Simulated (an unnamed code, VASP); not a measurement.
# PBE and HSE06 for YAlP2

The system is a crystal of composition YAlP2.

Cell: 4 atoms, space group R-3m, edges of 6.537 Å, angles of 33.9°, 19.39 Å³ per atom. Single points, run with the unnamed code. Settings: no spin polarisation. Hardware for each run: 4 threads of an Intel Xeon Platinum 8375C (Ice Lake).

| Method | Basis | k mesh | Gap (eV) | Wall time | Notes |
| --- | --- | --- | --- | --- | --- |
| LDA | PAW, 420 eV | 8×8×8 | none | 1.9 min | also optical spectra |
| PBE | PAW, 420 eV | 8×8×8 | none | 2.1 min | also optical spectra |
| r²SCAN | PAW, 500 eV | 6×6×6 | none | 4.4 s | also bands on a path and Wannier functions |

No ratio to PBE is drawn for r²SCAN, since the runs differ in settings.

The cell is the same as above. Single point with forces and stress, run with VASP 6.6.1. Settings: plane waves to 400 eV with PAW (Al, P, Y_sv); a 4×4×4 k mesh; no spin polarisation. Result: no gap, pressure −1.3 GPa, largest force 0.080 eV/Å.

Each step of the HSE06 run was launched with `mpirun -np 1 vasp_std > vasp.out`.

Times are wall-clock times, each measured once on a host shared with other jobs, which makes it rough. The times of the unnamed code are those of a development build of December 2026. The 4×4×4 mesh is coarse, and a denser one would cost more. The results hold for the settings shown, and need not be converged.
